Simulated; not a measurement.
How long does CCSDT(Q) take for SnH4?

SnH4 has 5 atoms, and is taken here with a charge of −1 and with spin multiplicity 4, which need not be its ground state. A run at the CCSDT(Q)/def2-TZVPD level (92 basis functions) needed 53 s, on one NVIDIA H100 GPU and 2 threads of an AMD EPYC 7R13 (Zen 3). Every run below took under five minutes.

Neighbour distances: Sn–H 1.76 Å. Single points, computed with an electronic-structure code. Settings: def2-TZVPD (92 functions); unrestricted; core potential.

Method    Energy (hartree)  Correlation energy (hartree)  Wall time  Hardware                                            Notes
PBE       −216.38462        –                             51 s       1 thread, AMD EPYC 7R13 (Zen 3)
revPBE    −216.44471        –                             67 s       1 thread, AMD EPYC 7R13 (Zen 3)
r²SCAN    −216.46891        –                             2.1 min    1 thread, AMD EPYC 7R13 (Zen 3)
HF        −215.33894        –                             12 s       1 thread, AMD EPYC 7R13 (Zen 3)
B3LYP     −216.46952        –                             47 s       1 thread, AMD EPYC 7R13 (Zen 3)
PBE0      −216.38745        –                             38 s       1 thread, AMD EPYC 7R13 (Zen 3)
ωB97M-V   −216.29904        –                             55 s       1 thread, AMD EPYC 7R13 (Zen 3)
B2PLYP    −216.08350        –                             28 s       1 thread, AMD EPYC 7R13 (Zen 3)                     9 frozen orbitals
RPA@PBE   −215.61431        −0.30802                      56 s       1 thread, AMD EPYC 7R13 (Zen 3)                     9 frozen orbitals
CCSD(T)   −215.50019        −0.16125                      3.2 min    1 thread, AMD EPYC 7R13 (Zen 3)                     9 frozen orbitals
CCSDT(Q)  −215.50322        −0.16428                      53 s       1 × NVIDIA H100 + 2 threads, AMD EPYC 7R13 (Zen 3)  9 frozen orbitals

No ratio to PBE is drawn for the higher levels, because of different hardware or searches for a lower state. The highest filled level lies above zero in at least one run, where the extra charge is then held only by the finite basis. CCSDT(Q) lies 3.03 millihartree below CCSD(T). The T1 diagnostic reaches 0.055, so coupled cluster is less dependable here than usual.

The CCSDT(Q) run was launched with:
    dft run in.yaml --threads 2 --pin off --events-out ev --progress --plain --max-ram 24576MiB --backend cuda --devices 0, --max-vram 18GiB

Times are wall-clock times, each measured once on a shared host, where other jobs can slow it. Other jobs may have used the GPU too. The times of the program are those of a development build of December 2026. Unless noted, its times include a search for a lower state from other starts. Results belong to these settings; their convergence is not shown here.
